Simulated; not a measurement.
# Timings for C2H4BFO: r²SCAN, CCSD(T) and more

C2H4BFO (SMILES BC1(F)CO1) has 9 atoms, and is taken here as neutral and with spin multiplicity 1. A run at the CCSD(T)/def2-SVP level (90 basis functions) finished in 3.6 s, on 2 threads of an Intel Xeon 6975P-C (Granite Rapids). Every run below took under ten seconds.

Neighbour distances include: C–F 1.37 Å, C–O 1.41 to 1.42 Å, C–C 1.51 Å, B–C 1.55 Å. Single points, computed with an electronic-structure code. Each run used 2 threads of an Intel Xeon 6975P-C (Granite Rapids).
- MP2 (def2-TZVPP, 211 functions; 5 frozen orbitals): 2.3 s; energy −277.99124 hartree, correlation energy −0.90584 hartree
- CCSD(T) (def2-SVP, 90 functions; 5 frozen orbitals): 3.6 s; energy −277.52417 hartree, correlation energy −0.77224 hartree

No ratio is drawn from the two times, since the runs differ in settings.

Another geometry was used too. Neighbour distances include: C–F 1.38 Å, C–O 1.39 Å, C–C 1.49 Å, B–C 1.55 Å. Single point, run with an electronic-structure code. Settings: def2-SVP (90 functions); no search from other starts. r²SCAN-D4 took 0.74 s on 2 threads of an Intel Xeon 6975P-C (Granite Rapids). Result: energy −278.09699 hartree, HOMO–LUMO gap 4.36 eV.

The CCSD(T)/def2-SVP run was launched with `dft run input.yaml --threads 2 --pin off --max-ram 5220MiB --events-out events.jsonl --progress --plain --runs-dir runs`.

Each time is the wall time of a single run on a shared host, where other jobs can slow it. The program was a development build of December 2026, and later builds may differ in speed. Unless noted, its times include a search for a lower state from other starts. The results hold for the settings shown, and need not be converged.
